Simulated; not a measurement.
# What PBE and CCSD(T) cost for Ba2S2

Ba2S2 has 4 atoms, and is taken here with a charge of +1 and with spin multiplicity 2. A run at the CCSD(T)/def2-TZVPP level (164 basis functions) finished in 2.4 min, on 4 threads of an Intel Xeon at 2.5 GHz, building on an earlier run.

Neighbour distances: Ba–Ba 4.19 Å, Ba–S 2.93 Å, S–S 2.17 Å. Single points, run with an electronic-structure code. Settings: unrestricted; no search from other starts; core potential; started from an earlier run. Each one ran with 4 threads of an Intel Xeon at 2.5 GHz.

| Method | Basis | Energy (hartree) | Correlation energy (hartree) | Wall time | Notes |
| --- | --- | --- | --- | --- | --- |
| PBE-D4 | def2-TZVP (154 functions) | −847.06074 | – | 6.0 s | also forces |
| r²SCAN-D4 | def2-TZVP (154 functions) | −847.32734 | – | 11 s |  |
| HSE06-D4 | def2-TZVP (154 functions) | −847.06515 | – | 7.0 s |  |
| PBE0-D4 | def2-TZVP (154 functions) | −847.08149 | – | 10 s |  |
| ωB97M-V | def2-TZVP (154 functions) | −847.16223 | – | 21 s |  |
| CCSD(T) | def2-TZVPP (164 functions) | −846.04703 | −0.73475 | 2.4 min | 10 frozen orbitals |

No ratio to PBE-D4/def2-TZVP is drawn for the higher levels, since the runs differ in settings.

The CCSD(T)/def2-TZVPP run was launched with `dft run in.yaml --threads 4 --pin off --events-out ev --progress --plain --max-ram 3916MiB`.

Times are wall-clock times, each measured once on a host shared with other jobs, which makes it rough. The program was a development build of December 2026, and later builds may differ in speed. Results belong to these settings; their convergence is not shown here.
